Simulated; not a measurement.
# Si2H8O3 at 2 levels of theory: results, times and hardware

Si2H8O3 has 13 atoms, and is taken here as neutral and with spin multiplicity 1. A geometry optimisation at the B3LYP-D4/def2-SVP level (118 basis functions) took 52 s, on 4 threads of an Arm Neoverse V2. Every run below took under five minutes.

Neighbour distances at the start include: Si–Si 2.26 Å, Si–O 1.65 to 1.66 Å, Si–H 1.49 to 1.50 Å, O–H 0.96 to 0.97 Å. No bond of normal length joins Si2H6O3 and H2, which come within 2.40 Å. Geometry optimisation, computed with an electronic-structure code. Settings: def2-SVP (118 functions). CAM-B3LYP took 63 s on 4 threads of an Arm Neoverse N1. Result: energy −809.14123 hartree, dipole 2.12 D.

Neighbour distances at the start include: Si–Si 2.26 Å, Si–O 1.66 to 1.68 Å, Si–H 1.49 to 1.50 Å, O–H 0.96 to 0.97 Å. No bond of normal length joins Si2H6O3 and H2, which come within 2.22 Å. Geometry optimisation, run with an electronic-structure code. Settings: def2-SVP (118 functions). B3LYP-D4 took 52 s on 4 threads of an Arm Neoverse V2. Result: energy −809.26733 hartree, dipole 1.64 D.

The B3LYP-D4 run was launched with `dft run input.yaml --threads 4 --pin off --max-ram 5120MiB --backend cpu --events-out ev --progress --plain --runs-dir out`.

Times are wall-clock times, each measured once on a shared host, where other jobs can slow it. The times of the program are those of a development build of December 2026. Unless noted, its times include a search for a lower state from other starts. The results hold for the settings shown, and need not be converged.
